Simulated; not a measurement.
# The cost of calculations on CH6CdSi

CH6CdSi has 9 atoms, and is taken here as neutral and with spin multiplicity 3, which need not be its ground state. A run at the PBE0-D4/def2-TZVP level (144 basis functions) took 8.0 s, on 4 threads of an Arm Neoverse V2. Every run below took under a minute.

Neighbour distances: Cd–Si 2.50 Å, Cd–C 2.13 Å, Si–H 1.49 Å, C–H 1.09 Å. Single points, computed with an electronic-structure code. Settings: def2-TZVP (144 functions); unrestricted; no search from other starts; core potential. Hardware for each run: 4 threads of an Arm Neoverse V2.

| Method | Energy (hartree) | Wall time | Notes |
| --- | --- | --- | --- |
| PBE-D4 | −498.62107 | 4.3 s | started from an earlier run |
| r²SCAN-D4 | −498.83248 | 13 s | started from an earlier run |
| PBE0-D4 | −498.64444 | 8.0 s |  |

No ratio to PBE-D4 is drawn for r²SCAN-D4 or PBE0-D4, because of different settings or a start from an earlier run.

The PBE0-D4 run was launched with `dft run in.yaml --threads 4 --pin off --events-out ev --progress --plain --max-ram 3916MiB`.

Each time is the wall time of a single run on a shared host, where other jobs can slow it. The times of the program are those of a development build of December 2026. Results belong to these settings; their convergence is not shown here.
